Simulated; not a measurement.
# Sn3As2: results and run times by method

The system is a crystal of composition Sn3As2. A run at the r²SCAN level (5 atoms, 12×12×12 k mesh) finished in 51 s, on 1 thread of an Intel Xeon 6975P-C (Granite Rapids). Every run below took under five minutes.

Cell: 5 atoms, space group R-3m, edges of 9.071 Å, angles of 26.7°, 26.50 Å³ per atom. Single points with forces and stress, run with an electronic-structure code. Settings: a 12×12×12 k mesh; no spin polarisation. Each one ran with 1 thread of an Intel Xeon 6975P-C (Granite Rapids).

| Method | Basis | Gap (eV) | Pressure (GPa) | Largest force (eV/Å) | Wall time | Notes |
| --- | --- | --- | --- | --- | --- | --- |
| PBE | PAW, 420 eV | none | 0.0 | 0.003 | 1.7 min | also bands on a path, DOS, Bader charges and populations |
| r²SCAN | PAW, 500 eV | none | −1.5 | 0.089 | 51 s |  |

No cost ratio is given, since the runs differ in settings.

The r²SCAN run was launched with `dft run input.yaml --threads 1 --pin off --max-ram 2560MiB --backend cpu --events-out ev --progress --plain --runs-dir out`.

Each time is the wall time of a single run on a host shared with other jobs, which makes it rough. The program was a development build of December 2026, and later builds may differ in speed. Results belong to these settings; their convergence is not shown here.
